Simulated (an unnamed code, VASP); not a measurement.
# Timings for Ca6Al2NF: PBE and r²SCAN

The system is a crystal of composition Ca6Al2NF. A run at the r²SCAN level (10 atoms, 4×4×4 k mesh) took 52 min in VASP, with 1 MPI rank on an AMD EPYC 7571.

Cell: 10 atoms, space group Fm-3m, edges of 6.969 Å, angles of 60°, 23.93 Å³ per atom. Single point with forces, stress, Bader charges and fields on a grid, computed with the unnamed code. Settings: plane waves to 420 eV with PAW; a 6×6×6 k mesh; no spin polarisation; PBE. Result: no gap, pressure −0.1 GPa, largest force 0.030 eV/Å.

The cell is the same as above. Single point with forces and stress, computed with VASP 6.6.1. Settings: plane waves to 520 eV with PAW (Al, Ca_sv, F, N); a 4×4×4 k mesh; no spin polarisation. r²SCAN took 52 min with 1 MPI rank on an AMD EPYC 7571. Result: no gap, pressure −0.4 GPa, largest force 0.031 eV/Å.

The time of r²SCAN includes a first step with PBE, which took 11 min.

Each step of the r²SCAN run was launched with `mpirun -np 1 vasp_std > vasp.out`.

Times are wall-clock times, each measured once on a shared host, where other jobs can slow it. Results belong to these settings; their convergence is not shown here.
